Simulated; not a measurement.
# The cost of calculations on CH5AlClNOSi

CH5AlClNOSi (SMILES [AlH2][NH][Si]1(Cl)CO1) has 11 atoms, and is taken here as neutral and with spin multiplicity 1. A run at the CCSD(T)/def2-TZVPP level (289 basis functions) needed 3.9 min, on 4 threads of an Arm Neoverse V2. Every run below took under five minutes.

Neighbour distances include: Si–Cl 2.03 Å, Si–O 1.64 Å, Si–N 1.69 Å, Al–N 1.80 Å. Single points, computed with an electronic-structure code. Hardware for each run: 4 threads of an Arm Neoverse V2.

| Method | Basis | Energy (hartree) | Correlation energy (hartree) | HOMO–LUMO gap (eV) | Dipole (D) | Wall time | Notes |
| --- | --- | --- | --- | --- | --- | --- | --- |
| PBE-D4 | def2-TZVPP (289 functions) | −1162.75238 | – | 4.11 | 2.13 | 3.0 s | also forces |
| r²SCAN-D4 | def2-TZVPP (289 functions) | −1163.24988 | – | 4.69 | 2.22 | 6.0 s | also forces |
| B3LYP-D4 | def2-TZVPP (289 functions) | −1163.49434 | – | 5.73 | 2.31 | 6.0 s | also forces |
| PBE0-D4 | def2-TZVPP (289 functions) | −1162.84567 | – | 6.16 | – | 3.9 s |  |
| ωB97X-V | def2-TZVPP (289 functions) | −1163.21168 | – | 10.41 | – | 9.5 s |  |
| B2PLYP | def2-TZVPP (289 functions) | −1162.92754 | – | – | – | 6.5 s | 18 frozen orbitals |
| MP2 | def2-QZVPP (531 functions) | −1161.75696 | −1.06928 | – | – | 25 s | 18 frozen orbitals |
| CCSD(T) | def2-TZVPP (289 functions) | −1161.72872 | −1.07873 | – | – | 3.9 min | 18 frozen orbitals |

With matching settings and hardware, r²SCAN-D4/def2-TZVPP took about 2.0 times as long as PBE-D4/def2-TZVPP, and B3LYP-D4/def2-TZVPP about 2.0 times. No ratio to PBE-D4/def2-TZVPP is drawn for the other higher levels, since the runs differ in settings.

The CCSD(T)/def2-TZVPP run was launched with `dft run in.yaml --threads 4 --pin off --events-out ev --progress --plain --max-ram 10444MiB`.

Each time is the wall time of a single run on a host shared with other jobs, which makes it rough. The program was a development build of December 2026, and later builds may differ in speed. Unless noted, its times include a search for a lower state from other starts. The results hold for the settings shown, and need not be converged.
